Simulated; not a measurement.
# The cost of calculations on AlP2

The system is a crystal of composition AlP2. A run at the r²SCAN level (6 atoms, 6×6×10 k mesh) needed 18 s, on 1 thread of an Intel Xeon Platinum 8488C (Sapphire Rapids). Every run below took under five minutes.

Cell: 6 atoms, space group Pnnm, edges of 5.007, 6.074 and 3.482 Å, angles of 90°, 17.65 Å³ per atom. Single points with forces and stress, run with an electronic-structure code. Settings: a 6×6×10 k mesh; no spin polarisation. Hardware for each run: 1 thread of an Intel Xeon Platinum 8488C (Sapphire Rapids).
- PBE (plane waves to 420 eV with PAW; also bands on a path, DOS, Bader charges, populations and fields on a grid): 97 s; no gap, pressure 0.0 GPa, largest force 0.001 eV/Å
- r²SCAN (plane waves to 500 eV with PAW): 18 s; no gap, pressure −1.1 GPa, largest force 0.202 eV/Å

No ratio is drawn from the two times, since the runs differ in settings.

The r²SCAN run was launched with `dft run input.yaml --threads 1 --pin off --max-ram 2560MiB --backend cpu --events-out ev --progress --plain --runs-dir out`.

Each time is the wall time of a single run on a shared host, where other jobs can slow it. The program was a development build of December 2026, and later builds may differ in speed. The results hold for the settings shown, and need not be converged.
